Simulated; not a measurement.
# CH3OZn: results and run times by method

CH3OZn has 6 atoms, and is taken here with a charge of −1 and with spin multiplicity 1. A run at the CCSD(T)/def2-TZVPPD level (195 basis functions) finished in 34 s, on 2 threads of an Arm Neoverse V1. Every run below took under a minute.

Neighbour distances: Zn–O 1.95 Å, C–O 1.36 Å, C–H 1.11 Å. Single points, computed with an electronic-structure code. Settings: def2-TZVPPD (195 functions). Each one ran with 2 threads of an Arm Neoverse V1.

| Method | Energy (hartree) | Correlation energy (hartree) | HOMO–LUMO gap (eV) | Wall time | Notes |
| --- | --- | --- | --- | --- | --- |
| PBE-D4 | −1894.19865 | – | – | 2.9 s |  |
| r²SCAN-D4 | −1894.51540 | – | – | 5.5 s |  |
| B3LYP-D4 | −1894.66238 | – | – | 3.7 s |  |
| PBE0-D4 | −1894.21454 | – | 3.43 | 3.7 s |  |
| ωB97M-V | −1894.44689 | – | – | 15 s |  |
| CCSD(T) | −1893.25352 | −0.93654 | – | 34 s | 11 frozen orbitals |

With matching settings and hardware, r²SCAN-D4 took about 1.9 times as long as PBE-D4, ωB97M-V about 5.0 times and CCSD(T) about 12 times.

The CCSD(T) run was launched with `dft run in.yaml --threads 2 --pin off --events-out ev --progress --plain --max-ram 4352MiB`.

Each time is the wall time of a single run on a host shared with other jobs, which makes it rough. The program was a development build of December 2026, and later builds may differ in speed. Unless noted, its times include a search for a lower state from other starts. The results hold for the settings shown, and need not be converged.
